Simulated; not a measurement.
# Timings for CH4BF3O: PBE, CCSD(T) and more

CH4BF3O has 10 atoms, and is taken here as neutral and with spin multiplicity 1. A run at the CCSD(T)/def2-TZVPP level (242 basis functions) took 2.1 min, on 8 threads of an Arm Neoverse V1. Every run below took under five minutes.

Neighbour distances include: B–F 1.31 to 1.32 Å, C–O 1.43 Å, B–O 1.35 Å, F–H 0.94 Å. No bond of normal length joins CH3BF2O and HF, which come within 1.72 Å. The geometry need not be a minimum. Single points, run with an electronic-structure code. Each one ran with 8 threads of an Arm Neoverse V1.

| Method | Basis | Energy (hartree) | Correlation energy (hartree) | HOMO–LUMO gap (eV) | Wall time | Notes |
| --- | --- | --- | --- | --- | --- | --- |
| LDA | def2-TZVPP (242 functions) | −437.39107 | – | – | 0.65 s |  |
| PBE-D4 | def2-TZVPP (242 functions) | −440.02979 | – | – | 1.0 s |  |
| B97M-V | def2-TZVPP (242 functions) | −440.36535 | – | – | 4.3 s |  |
| r²SCAN-D4 | def2-TZVPP (242 functions) | −440.28794 | – | – | 2.1 s |  |
| HF | STO-3G (34 functions) | −432.19675 | – | – | 0.10 s |  |
| B3LYP-D4 | def2-TZVPP (242 functions) | −440.50712 | – | – | 1.2 s |  |
| PBE0-D4 | def2-TZVPP (242 functions) | −440.04147 | – | 10.45 | 1.4 s |  |
| ωB97M-V | def2-TZVPP (242 functions) | −440.36106 | – | – | 3.9 s |  |
| B2PLYP | def2-TZVPP (242 functions) | −440.22583 | – | – | 2.8 s | 6 frozen orbitals |
| MP2 | def2-QZVPP (462 functions) | −439.84053 | −1.37982 | – | 11 s | 6 frozen orbitals |
| RPA@PBE | def2-TZVPP (242 functions) | −440.30909 | −1.93692 | – | 3.0 s | 6 frozen orbitals |
| CCSD(T) | def2-TZVPP (242 functions) | −439.76695 | −1.32657 | – | 2.1 min | 6 frozen orbitals |

At the same numerical settings on the same kind of machine, B2PLYP/def2-TZVPP took about 2.8 times as long as PBE-D4/def2-TZVPP, RPA@PBE/def2-TZVPP about 3.0 times and CCSD(T)/def2-TZVPP about 130 times. No ratio to PBE-D4/def2-TZVPP is drawn for MP2/def2-QZVPP, since the runs differ in settings.

The CCSD(T)/def2-TZVPP run was launched with `dft run in.yaml --threads 8 --pin off --events-out ev --progress --plain --max-ram 19148MiB`.

Times are wall-clock times, each measured once on a host shared with other jobs, which makes it rough. The times of the program are those of a development build of December 2026. Unless noted, its times include a search for a lower state from other starts. Results belong to these settings; their convergence is not shown here.
